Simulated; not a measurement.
# GaGeH3F2 at 2 levels of theory: results, times and hardware

GaGeH3F2 has 7 atoms, and is taken here as neutral and with spin multiplicity 1. A run at the r²SCAN-D4/def2-SVP level (107 basis functions) took 2.8 s, on 1 thread of an Intel Xeon at 2.7 GHz.

Neighbour distances: Ga–Ge 2.81 Å, Ge–F 1.79 to 2.09 Å, Ga–F 1.99 Å, Ga–H 1.54 to 1.68 Å. Single points, computed with an electronic-structure code. Each one ran with 1 thread of an Intel Xeon at 2.7 GHz.
- r²SCAN-D4 (def2-SVP, 107 functions; no search from other starts): 2.8 s; energy −4202.63605 hartree, HOMO–LUMO gap 4.42 eV
- HF (STO-3G, 49 functions): 0.83 s; energy −4150.41093 hartree

No cost ratio is given, since the runs differ in settings.

The r²SCAN-D4/def2-SVP run was launched with `dft run input.yaml --threads 1 --pin off --max-ram 2610MiB --events-out events.jsonl --progress --plain --runs-dir runs`.

Times are wall-clock times, each measured once on a host shared with other jobs, which makes it rough. The program was a development build of December 2026, and later builds may differ in speed. Unless noted, its times include a search for a lower state from other starts. Results belong to these settings; their convergence is not shown here.
